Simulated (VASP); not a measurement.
# The cost of calculations on Ni3C2

The system is an interface cell of composition Ni3C2. A run at the r²SCAN level (5 atoms, 10×10×1 k mesh) needed 11 min in VASP, with 1 MPI rank on an AMD EPYC (Zen 5).

Cell: 5 atoms, edges of 2.425, 2.425 and 20.860 Å, angles of 90°, 90° and 120°. Single point with forces, stress and populations, run with VASP 6.6.1. Settings: plane waves to 520 eV with PAW (C, Ni); a 15×15×1 k mesh; spin-polarised. PBEsol-D3(BJ) took 8.6 min with 1 MPI rank on an Intel Xeon Platinum 8488C (Sapphire Rapids). Result: no gap, largest force 0.007 eV/Å, net moment 2.03 μB.

Another structure of this composition: 5 atoms, edges of 2.456, 2.456 and 20.917 Å, angles of 90°, 90° and 120°. Single point with forces, stress and populations, computed with VASP 6.6.1. Settings: plane waves to 580 eV with PAW (C, Ni); a 10×10×1 k mesh; spin-polarised. r²SCAN took 11 min with 1 MPI rank on an AMD EPYC (Zen 5). Result: no gap, largest force 0.018 eV/Å, net moment 2.34 μB.

The time of r²SCAN includes a first step with PBE, which took 3.2 min.

Each step of the r²SCAN run was launched with `mpirun -np 1 vasp_std > vasp.out`.

Each time is the wall time of a single run on a host shared with other jobs, which makes it rough. Results belong to these settings; their convergence is not shown here.
